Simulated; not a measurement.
# How long does CCSD(T) take for CH4OSb?

CH4OSb (SMILES C[O][SbH-]) has 7 atoms, and is taken here with a charge of −1 and with spin multiplicity 1. A run at the CCSD(T)/def2-SVPD level (107 basis functions) finished in 14 s, on 2 threads of an Arm Neoverse V1. Every run below took under a minute.

Neighbour distances: Sb–O 2.12 Å, C–O 1.39 Å, Sb–H 1.76 Å, C–H 1.11 Å. Single points, computed with an electronic-structure code. Settings: core potential. Hardware for each run: 2 threads of an Arm Neoverse V1.
- MP2 (def2-TZVPPD, 201 functions; 6 frozen orbitals): 4.8 s; energy −355.13922 hartree, correlation energy −0.78382 hartree
- CCSD(T) (def2-SVPD, 107 functions; 6 frozen orbitals): 14 s; energy −354.75186 hartree, correlation energy −0.53862 hartree

No cost ratio is given, since the runs differ in settings.

Another geometry was used too. Neighbour distances: Sb–O 2.15 Å, C–O 1.35 Å, Sb–H 1.91 Å, C–H 1.10 to 1.11 Å. Single point, run with an electronic-structure code. Settings: def2-SVPD (107 functions); no search from other starts; core potential. r²SCAN-D4 took 1.8 s on 2 threads of an Arm Neoverse V1. Result: energy −355.92902 hartree.

The CCSD(T)/def2-SVPD run was launched with `dft run input.yaml --threads 2 --pin off --max-ram 4350MiB --events-out events.jsonl --progress --plain --runs-dir runs`.

Times are wall-clock times, each measured once on a host shared with other jobs, which makes it rough. The times of the program are those of a development build of December 2026. Unless noted, its times include a search for a lower state from other starts. Results belong to these settings; their convergence is not shown here.
